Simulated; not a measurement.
CH3AlInN at 3 levels of theory: results, times and hardware

CH3AlInN has 7 atoms, and is taken here as neutral and with spin multiplicity 1. A run at the CCSD(T)/def2-SVP level (87 basis functions) needed 19 s, on 1 thread of an Intel Xeon at 2.5 GHz (Skylake/Cascade Lake). Every run below took under a minute.

Neighbour distances: In–Al 2.99 Å, Al–C 2.01 Å, C–N 1.17 Å, Al–H 1.58 to 1.66 Å. Single points, run with an electronic-structure code. Settings: core potential. Hardware for each run: 1 thread of an Intel Xeon at 2.5 GHz (Skylake/Cascade Lake).

Method   Basis                       Energy (hartree)  Correlation energy (hartree)  HOMO–LUMO gap (eV)  Dipole (D)  Wall time  Notes
PBE0     def2-TZVPD (200 functions)  −527.05490        –                             6.13                4.23        27 s       also forces
MP2      def2-TZVPP (196 functions)  −525.96950        −0.70655                      –                   –           20 s       11 frozen orbitals
CCSD(T)  def2-SVP (87 functions)     −525.54125        −0.48000                      –                   –           19 s       11 frozen orbitals

No ratio to PBE0/def2-TZVPD is drawn for MP2/def2-TZVPP or CCSD(T)/def2-SVP, since the runs differ in settings.

The CCSD(T)/def2-SVP run was launched with:
    dft run input.yaml --threads 1 --pin off --max-ram 2610MiB --events-out events.jsonl --progress --plain --runs-dir runs

Times are wall-clock times, each measured once on a host shared with other jobs, which makes it rough. The times of the program are those of a development build of December 2026. Unless noted, its times include a search for a lower state from other starts. Results belong to these settings; their convergence is not shown here.
